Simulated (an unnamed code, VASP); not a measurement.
# How long does r²SCAN take for Ti2B?

The system is a crystal of composition Ti2B. A relaxation of cell and atoms at the r²SCAN level (3 atoms, 20×20×20 k mesh) took 6.2 min in the unnamed code, on 1 thread of an Arm Neoverse V1.

Starting cell: 3 atoms, space group I4/mmm, edges of 4.408 Å, angles of 138.9°, 138.9° and 59.6°, 12.22 Å³ per atom. Relaxation of cell and atoms, computed with the unnamed code. Settings: plane waves to 500 eV with PAW; a 20×20×20 k mesh; no spin polarisation. r²SCAN took 6.2 min on 1 thread of an Arm Neoverse V1. Result: relaxed volume 12.24 Å³/atom, no gap.

Another cell: 3 atoms, space group I4/mmm, edges of 4.463 Å, angles of 139.5°, 139.5° and 58.7°, 12.41 Å³ per atom. Single point with forces and stress, run with VASP 6.6.1. Settings: plane waves to 520 eV with PAW (B, Ti_sv); a 20×20×20 k mesh; no spin polarisation; LDA. Result: no gap, pressure −10.0 GPa, largest force 0.085 eV/Å.

The r²SCAN run was launched with `dft run input.yaml --threads 1 --pin off --max-ram 3072MiB --backend cpu --events-out ev --progress --plain --runs-dir out`.

Each time is the wall time of a single run on a shared host, where other jobs can slow it. The unnamed code was a development build of December 2026, and later builds may differ in speed. Results belong to these settings; their convergence is not shown here.
